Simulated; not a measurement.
# C2H4AlBeF at 2 levels of theory: results, times and hardware

C2H4AlBeF (SMILES [BeH][CH]=[CH][AlH][F]) has 9 atoms, and is taken here as neutral and with spin multiplicity 1. A run at the r²SCAN-D4/def2-SVP level (89 basis functions) finished in 2.8 s, on 1 thread of an Arm Neoverse V1. Every run below took under ten seconds.

Neighbour distances include: Al–F 1.65 Å, Al–C 1.95 Å, C–C 1.35 Å, Be–C 1.70 Å. Single points, computed with an electronic-structure code. Hardware for each run: 1 thread of an Arm Neoverse V1.
- r²SCAN-D4 (def2-SVP, 89 functions; no search from other starts): 2.8 s; energy −435.28896 hartree
- HF (STO-3G, 33 functions): 0.18 s; energy −428.61185 hartree

No cost ratio is given, since the runs differ in settings.

The r²SCAN-D4/def2-SVP run was launched with `dft run input.yaml --threads 1 --pin off --max-ram 2610MiB --events-out events.jsonl --progress --plain --runs-dir runs`.

Each time is the wall time of a single run on a host shared with other jobs, which makes it rough. The program was a development build of December 2026, and later builds may differ in speed. Unless noted, its times include a search for a lower state from other starts. Results belong to these settings; their convergence is not shown here.
